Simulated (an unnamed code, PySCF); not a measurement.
# C3H6F2O3S at 5 levels of theory: results, times and hardware

C3H6F2O3S (SMILES CS(=O)(=O)COC(F)F) has 15 atoms, and is taken here as neutral and with spin multiplicity 1. A run at the CCSD(T)/def2-SVP level (160 basis functions) needed 90 s in the unnamed code, on 4 threads of an Arm Neoverse V1.

Neighbour distances include: S–O 1.43 to 1.44 Å, C–S 1.80 to 1.85 Å, C–F 1.35 Å, C–O 1.36 to 1.40 Å. NMR calculations, computed with PySCF 2.14.0 (with in-house routines). Settings: pcSseg-1 (190 functions); density fitting.
- PW91 (also field gradients): mean C shielding 92.1 ppm, mean H shielding 27.48 ppm, HOMO–LUMO gap 6.61 eV
- PBE0: mean C shielding 100.6 ppm, mean H shielding 27.60 ppm, HOMO–LUMO gap 9.10 eV

Another geometry was used too. Neighbour distances include: S–O 1.46 Å, C–S 1.78 to 1.82 Å, C–F 1.33 to 1.35 Å, C–O 1.38 to 1.39 Å. Single points, run with the unnamed code. Each one ran with 4 threads of an Arm Neoverse V1.
- MP2 (def2-TZVPP, 374 functions; 13 frozen orbitals): 14 s; energy −940.19864 hartree, correlation energy −1.89728 hartree
- CCSD(T) (def2-SVP, 160 functions; 13 frozen orbitals): 90 s; energy −939.00444 hartree, correlation energy −1.56024 hartree

No cost ratio is given, since the runs differ in settings.

Another geometry was used too. Neighbour distances include: S–O 1.43 to 1.44 Å, C–S 1.81 to 1.85 Å, C–F 1.34 to 1.36 Å, C–O 1.37 to 1.40 Å. Single point, run with the unnamed code. Settings: def2-SVP (160 functions); no search from other starts. r²SCAN-D4 took 2.7 s on 4 threads of an Arm Neoverse V1. Result: energy −940.58320 hartree.

The CCSD(T)/def2-SVP run was launched with `dft run input.yaml --threads 4 --pin off --max-ram 7830MiB --events-out events.jsonl --progress --plain --runs-dir runs`.

Times are wall-clock times, each measured once on a host shared with other jobs, which makes it rough. The unnamed code was a development build of December 2026, and later builds may differ in speed. Unless noted, its times include a search for a lower state from other starts. Results belong to these settings; their convergence is not shown here.
